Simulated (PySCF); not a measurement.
# Timings for C2H8GeSSi: LDA and PBE0

C2H8GeSSi (SMILES CC(=S)[SiH2][GeH3]) has 13 atoms, and is taken here as neutral and with spin multiplicity 1. An NMR calculation at the PBE0/pcSseg-1 level (163 basis functions) needed 29 s in PySCF, on 1 thread of an Arm Neoverse V1. Every run below took under a minute.

Neighbour distances include: Ge–Si 2.34 Å, C–S 1.63 Å, Si–C 1.90 Å, C–C 1.48 Å. NMR calculations with field gradients and a triplet excitation, computed with PySCF 2.14.0 (with in-house routines). Settings: density fitting. Each one ran with 1 thread of an Arm Neoverse V1.

| Method | Basis | Mean C shielding (ppm) | Mean H shielding (ppm) | HOMO–LUMO gap (eV) | Wall time | Notes |
| --- | --- | --- | --- | --- | --- | --- |
| LDA | aug-pcSseg-1 (240 functions) | −11.7 | 27.13 | 1.76 | 43 s |  |
| PBE0 | pcSseg-1 (163 functions) | −3.3 | 27.96 | 3.86 | 29 s | also fields on a grid |

No ratio is drawn from the two times, since the runs differ in settings.

Each time is the wall time of a single run on a shared host, where other jobs can slow it. The results hold for the settings shown, and need not be converged.
